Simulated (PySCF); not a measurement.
# Timings for C7H11N3: CAM-B3LYP and PBE0

C7H11N3 (SMILES CC(C)(C)c1nccnn1) has 21 atoms, and is taken here as neutral and with spin multiplicity 1. An NMR calculation at the PBE0/pcSseg-1 level (225 basis functions) finished in 44 s in PySCF, on 1 thread of an Intel Xeon Platinum 8488C (Sapphire Rapids). Every run below took under a minute.

Neighbour distances: N–N 1.31 Å, C–N 1.32 to 1.34 Å, C–C 1.39 to 1.54 Å, C–H 1.09 to 1.10 Å. NMR calculations, run with PySCF 2.14.0 (with in-house routines). Settings: pcSseg-1 (225 functions); density fitting. Each one ran with 1 thread of an Intel Xeon Platinum 8488C (Sapphire Rapids).

| Method | Mean C shielding (ppm) | Mean H shielding (ppm) | HOMO–LUMO gap (eV) | Wall time | Notes |
| --- | --- | --- | --- | --- | --- |
| CAM-B3LYP | 91.8 | 28.47 | 7.39 | 57 s |  |
| PBE0 | 94.8 | 28.32 | 4.94 | 44 s | continuum solvent, dimethylsulfoxide |

No ratio is drawn from the two times, since the runs differ in settings.

Each time is the wall time of a single run on a shared host, where other jobs can slow it. The results hold for the settings shown, and need not be converged.
